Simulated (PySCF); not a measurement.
# The cost of calculations on C7H8N2

C7H8N2 (SMILES CN=Cc1ccncc1) has 17 atoms, and is taken here as neutral and with spin multiplicity 1. A TDDFT calculation at the PBE0/def2-SVPD level (244 basis functions) took 58 s in PySCF, on 1 thread of an Arm Neoverse V2. Every run below took under a minute.

Neighbour distances: C–N 1.26 to 1.43 Å, C–C 1.38 to 1.48 Å, C–H 1.08 to 1.10 Å. TDDFT calculations with polarisability, run with PySCF 2.14.0 (with in-house routines). Settings: density fitting. Each run used 1 thread of an Arm Neoverse V2.
- PBE (pcSseg-1, 193 functions; 3 singlets and 5 triplets): 41 s; lowest singlet excitation 3.39 eV, HOMO–LUMO gap 3.21 eV
- PBE0 (def2-SVPD, 244 functions; 6 singlets and 2 triplets): 58 s; lowest singlet excitation 4.09 eV, HOMO–LUMO gap 5.59 eV

No ratio is drawn from the two times, since the runs differ in settings.

Times are wall-clock times, each measured once on a host shared with other jobs, which makes it rough. The results hold for the settings shown, and need not be converged.
